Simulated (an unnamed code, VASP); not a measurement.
# What r²SCAN cost for Ca3ScSb3

The system is a crystal of composition Ca3ScSb3. A relaxation of cell and atoms at the r²SCAN+rVV10 level (7 atoms, 4×4×4 k mesh) needed 29 min in VASP, with 1 MPI rank on an Intel Xeon.

Starting cell: 7 atoms, space group Pm-3m, edges of 6.180 Å, angles of 90°, 33.72 Å³ per atom. Relaxation of cell and atoms, run with VASP 6.6.1. Settings: plane waves to 550 eV with PAW (Ca_sv, Sb, Sc_sv); a 4×4×4 k mesh; no spin polarisation. r²SCAN+rVV10 took 29 min with 1 MPI rank on an Intel Xeon. Result: relaxed volume 34.95 Å³/atom, no gap.

The time of r²SCAN+rVV10 includes a first relaxation with PBE, which took 5.8 min.

Starting cell: 7 atoms, space group P1, edges of 6.230, 6.177 and 5.997 Å, angles of 90.8°, 89° and 90°, 32.96 Å³ per atom. Relaxation of cell and atoms, run with the unnamed code. Further output: fields on a grid. Settings: plane waves to 420 eV with PAW; a 4×4×4 k mesh; no spin polarisation; PBEsol. Result: relaxed volume 29.37 Å³/atom, no gap.

Each step of the r²SCAN+rVV10 run was launched with `mpirun -np 1 vasp_std > vasp.out`.

Each time is the wall time of a single run on a host shared with other jobs, which makes it rough. The unnamed code was a development build of December 2026. Results belong to these settings; their convergence is not shown here.
